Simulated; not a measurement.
# The cost of calculations on Ba8GaSn7O24

The system is a supercell of composition Ba8GaSn7O24. A run at the r²SCAN level (40 atoms, 1×1×1 shifted k mesh) took 2.5 min, on 2 threads of an AMD EPYC 7R13 (Zen 3). Every run below took under five minutes.

Starting cell: 40 atoms, edges of 8.244 Å, angles of 90°, 14.01 Å³ per atom. Relaxation of the atoms, run with an electronic-structure code. Further output: populations. Settings: plane waves to 420 eV with PAW; a 1×1×1 shifted k mesh; spin-polarised; symmetry off. PBEsol took 26 s on one NVIDIA H100 GPU and 2 threads of an AMD EPYC 7R13 (Zen 3). Result: gap 0.03 eV, net moment 1.00 μB.

Cell: 40 atoms, edges of 8.244 Å, angles of 90°, 14.01 Å³ per atom. Its atoms' positions may differ from those above. Single point with forces, populations, fields on a grid and analysis of states, computed with an electronic-structure code. Settings: plane waves to 500 eV with PAW; a 1×1×1 shifted k mesh; spin-polarised; symmetry off. r²SCAN took 2.5 min on 2 threads of an AMD EPYC 7R13 (Zen 3). Result: gap 0.08 eV, largest force 0.100 eV/Å, net moment 1.00 μB.

The r²SCAN run was launched with `dft run in.yaml --threads 2 --pin off --max-ram 30400MiB --runs-dir r --events-out ev --progress --plain`.

Times are wall-clock times, each measured once on a shared host, where other jobs can slow it. Other jobs may have used the GPU too. The program was a development build of December 2026, and later builds may differ in speed. With spin, its times can include a search for a lower state. Gaps lie between the cell's highest filled and lowest empty level on the k mesh. The 1×1×1 mesh is coarse, and a denser one would cost more. The results hold for the settings shown, and need not be converged.
